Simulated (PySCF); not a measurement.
# TmH6O3: results and run times by method

TmH6O3 has 10 atoms, and is taken here with a charge of +3 and with spin multiplicity 1. A run at the r²SCAN level (105 basis functions) needed 8.8 s in PySCF, on 2 threads of an Arm Neoverse V2, building on an earlier run.

Neighbour distances: Tm–O 2.21 Å, O–H 0.99 Å. Single points with forces, run with PySCF 2.14.0. Settings: Tm lcecp-1-SVP with ECP58, O def2-SVP, H def2-SVP (105 functions); density fitting; 12 f electrons in the core, outside the multiplicity; started from an earlier run. Each run used 2 threads of an Arm Neoverse V2.
- BLYP: 5.3 s; energy −266.77525 hartree, HOMO–LUMO gap 5.36 eV
- r²SCAN: 8.8 s; energy −266.75433 hartree, HOMO–LUMO gap 6.60 eV

No cost ratio is given, because of a start from an earlier run.

The r²SCAN run was launched with `OMP_NUM_THREADS=2 python run.py`.

Each time is the wall time of a single run on a host shared with other jobs, which makes it rough. Results belong to these settings; their convergence is not shown here.
